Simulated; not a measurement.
# The cost of calculations on Si3H5F

Si3H5F (SMILES F[SiH2][SiH]=[SiH2]) has 9 atoms, and is taken here as neutral and with spin multiplicity 1. A run at the CCSD(T)/def2-SVP level (93 basis functions) took 17 s, on 1 thread of an Intel Xeon at 2.5 GHz (Skylake/Cascade Lake). Every run below took under a minute.

Neighbour distances: Si–Si 2.15 to 2.32 Å, Si–F 1.63 Å, Si–H 1.49 Å. Single points, computed with an electronic-structure code. Each one ran with 1 thread of an Intel Xeon at 2.5 GHz (Skylake/Cascade Lake).

| Method | Basis | Energy (hartree) | Correlation energy (hartree) | HOMO–LUMO gap (eV) | Dipole (D) | Wall time | Notes |
| --- | --- | --- | --- | --- | --- | --- | --- |
| PBE0 | def2-TZVPD (214 functions) | −970.93296 | – | 3.99 | 1.20 | 26 s | also forces |
| MP2 | def2-TZVPP (227 functions) | −969.82663 | −0.60988 | – | – | 24 s | 16 frozen orbitals |
| CCSD(T) | def2-SVP (93 functions) | −969.32157 | −0.54478 | – | – | 17 s | 16 frozen orbitals |

No ratio to PBE0/def2-TZVPD is drawn for MP2/def2-TZVPP or CCSD(T)/def2-SVP, since the runs differ in settings.

Another geometry was used too. Neighbour distances: Si–Si 2.22 to 2.29 Å, Si–F 1.62 Å, Si–H 1.46 to 1.49 Å. Single point, computed with an electronic-structure code. Settings: def2-SVP (93 functions); no search from other starts. r²SCAN-D4 took 2.7 s on 1 thread of an Intel Xeon at 2.5 GHz (Skylake/Cascade Lake). Result: energy −970.83174 hartree.

The CCSD(T)/def2-SVP run was launched with `dft run input.yaml --threads 1 --pin off --max-ram 2610MiB --events-out events.jsonl --progress --plain --runs-dir runs`.

Each time is the wall time of a single run on a shared host, where other jobs can slow it. The times of the program are those of a development build of December 2026. Unless noted, its times include a search for a lower state from other starts. Results belong to these settings; their convergence is not shown here.
